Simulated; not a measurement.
# GaAlHCl at 12 levels of theory: results, times and hardware

GaAlHCl has 4 atoms, and is taken here as neutral and with spin multiplicity 3, which need not be its ground state. A run at the CCSDT(Q)/cc-pVDZ level (68 basis functions) took 3.1 min, on 1 thread of an Arm Neoverse V1. Every run below took under five minutes.

Neighbour distances: Ga–Cl 2.19 Å, Ga–Al 2.68 Å, Al–H 1.77 Å. Single points, run with an electronic-structure code. Settings: cc-pVDZ (68 functions). Hardware for each run: 1 thread of an Arm Neoverse V1.

| Method | Energy (hartree) | Correlation energy (hartree) | Wall time | Notes |
| --- | --- | --- | --- | --- |
| PBE | −2627.39782 | – | 15 s | unrestricted |
| r²SCAN | −2627.94510 | – | 38 s | unrestricted |
| HF | −2625.19656 | – | 8.5 s | unrestricted |
| B3LYP | −2628.09410 | – | 14 s | unrestricted |
| PBE0 | −2627.49448 | – | 8.5 s | unrestricted |
| ωB97M-V | −2627.85743 | – | 29 s | unrestricted |
| B2PLYP | −2627.32217 | – | 9.0 s | 24 frozen orbitals; unrestricted |
| MP2 | −2625.43870 | −0.24448 | 3.7 s | 19 frozen orbitals; restricted open-shell; no search from other starts; also forces |
| RPA@PBE | −2625.57831 | −0.43026 | 23 s | 24 frozen orbitals; unrestricted |
| SC-NEVPT2(10,10) | −2625.42836 | – | 57 s | frozen core; restricted open-shell |
| CCSD(T) | −2625.46377 | −0.26721 | 61 s | 24 frozen orbitals; unrestricted |
| CCSDT(Q) | −2625.46636 | −0.26979 | 3.1 min | 24 frozen orbitals; unrestricted |

No ratio to PBE is drawn for the higher levels, because of different settings or searches for a lower state. CCSDT(Q) lies 2.59 millihartree below CCSD(T).

The CCSDT(Q) run was launched with `dft run in.yaml --threads 1 --pin off --events-out ev --progress --plain --max-ram 2393MiB`.

Each time is the wall time of a single run on a shared host, where other jobs can slow it. The times of the program are those of a development build of December 2026. Unless noted, its times include a search for a lower state from other starts. Results belong to these settings; their convergence is not shown here.
